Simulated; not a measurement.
# ZrN2 at 9 levels of theory: results, times and hardware

ZrN2 has 3 atoms, and is taken here with a charge of +1 and with spin multiplicity 6, which need not be its ground state. A run at the RPA@PBE/def2-TZVPP level (118 basis functions) needed 22 s, on one NVIDIA H100 GPU and 2 threads of an AMD EPYC 7R13 (Zen 3). Every run below took under a minute.

Neighbour distances: Zr–N 1.95 Å. Single points, computed with an electronic-structure code. Settings: unrestricted; core potential.

| Method | Basis | Energy (hartree) | Correlation energy (hartree) | Wall time | Hardware | Notes |
| --- | --- | --- | --- | --- | --- | --- |
| PBE | def2-TZVPP (118 functions) | −155.93318 | – | 41 s | 1 × NVIDIA H100 + 2 threads, AMD EPYC 7R13 (Zen 3) |  |
| revPBE | def2-TZVPP (118 functions) | −156.06458 | – | 12 s | 1 × NVIDIA H100 + 2 threads, AMD EPYC 7R13 (Zen 3) |  |
| r²SCAN | def2-TZVPP (118 functions) | −156.01103 | – | 20 s | 1 × NVIDIA H100 + 2 threads, AMD EPYC 7R13 (Zen 3) | also forces |
| HF | def2-TZVPP (118 functions) | −155.05049 | – | 18 s | 1 thread, AMD EPYC 7R13 (Zen 3) |  |
| B3LYP | def2-TZVPP (118 functions) | −156.04950 | – | 20 s | 1 × NVIDIA H100 + 2 threads, AMD EPYC 7R13 (Zen 3) |  |
| HSE06 | def2-SVP (59 functions) | −155.74828 | – | 12 s | 1 thread, AMD EPYC 7R13 (Zen 3) |  |
| ωB97M-V | def2-TZVPP (118 functions) | −155.91399 | – | 38 s | 1 × NVIDIA H100 + 2 threads, AMD EPYC 7R13 (Zen 3) | also forces |
| B2PLYP | def2-TZVPP (118 functions) | −155.79508 | – | 26 s | 1 × NVIDIA H100 + 2 threads, AMD EPYC 7R13 (Zen 3) | 6 frozen orbitals |
| RPA@PBE | def2-TZVPP (118 functions) | −155.64013 | −0.70463 | 22 s | 1 × NVIDIA H100 + 2 threads, AMD EPYC 7R13 (Zen 3) | 6 frozen orbitals |

No ratio to PBE/def2-TZVPP is drawn for the higher levels, because of different hardware or settings or searches for a lower state. ⟨S²⟩ of the unrestricted determinant reaches 8.98, against 8.75 for a pure spin state.

The RPA@PBE/def2-TZVPP run was launched with `dft run in.yaml --threads 2 --pin off --events-out ev --progress --plain --max-ram 24576MiB --backend cuda --devices 0, --max-vram 18GiB`.

Each time is the wall time of a single run on a host shared with other jobs, which makes it rough. Other jobs may have used the GPU too. The times of the program are those of a development build of December 2026. Unless noted, its times include a search for a lower state from other starts. Results belong to these settings; their convergence is not shown here.
